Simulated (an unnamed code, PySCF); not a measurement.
# How long does CCSD(T) take for SeO?

SeO has 2 atoms, and is taken here with a charge of −1 and with spin multiplicity 2. A run at the CCSD(T)/def2-TZVPPD level (97 basis functions) needed 4.0 min in PySCF, on 1 thread of an Arm Neoverse V2.

Neighbour distances: Se–O 1.60 Å. Single points, run with the unnamed code. Settings: STO-3G (23 functions); unrestricted. Each one ran with 1 thread of an Arm Neoverse V1.

| Method | Energy (hartree) | Correlation energy (hartree) | Notes |
| --- | --- | --- | --- |
| PBE | −2448.31984 | – |  |
| revPBE | −2448.58357 | – |  |
| r²SCAN | −2448.88704 | – |  |
| HF | −2447.18198 | – |  |
| HSE06 | −2448.54223 | – |  |
| PBE0 | −2448.54586 | – |  |
| ωB97M-V | −2448.91743 | – |  |
| B2PLYP | −2448.40058 | – | 10 frozen orbitals |
| MP2 | −2447.20673 | −0.02475 | 10 frozen orbitals |
| RPA@PBE | −2447.25744 | −0.09287 | 10 frozen orbitals |
| CCSD(T) | −2447.21955 | −0.03757 | 10 frozen orbitals |
| CCSDT | −2447.21978 | −0.03780 | 10 frozen orbitals |
| CCSDT(Q) | −2447.21978 | −0.03780 | 10 frozen orbitals |
| CCSDTQ | −2447.21978 | −0.03780 | 10 frozen orbitals |
| full CI | −2447.21977 | – | 10 frozen orbitals |

No ratio to PBE is drawn for the higher levels, because of different settings or searches for a lower state. CCSDTQ lies 0.23 millihartree below CCSD(T).

The geometry is the same as above. Single points, run with PySCF 2.14.0. Settings: def2-TZVPPD (97 functions); unrestricted. Each one ran with 1 thread of an Arm Neoverse V2.

| Method | Energy (hartree) | Correlation energy (hartree) | Wall time | Notes |
| --- | --- | --- | --- | --- |
| PBE | −2476.36873 | – | 14 s |  |
| r²SCAN | −2476.75190 | – | 33 s |  |
| PBE0 | −2476.43482 | – | 15 s |  |
| B2PLYP | −2476.37625 | – | 17 s | 10 frozen orbitals |
| CCSD(T) | −2475.23472 | −0.52402 | 4.0 min | 10 frozen orbitals |

With matching settings and hardware, PBE0 took about 1.1 times as long as PBE, B2PLYP about 1.2 times and CCSD(T) about 17 times. The highest filled level lies above zero in at least one run, where the extra charge is then held only by the finite basis.

The CCSD(T)/def2-TZVPPD run was launched with `OMP_NUM_THREADS=1 python run.py`.

Times are wall-clock times, each measured once on a shared host, where other jobs can slow it. The unnamed code was a development build of December 2026. The results hold for the settings shown, and need not be converged.
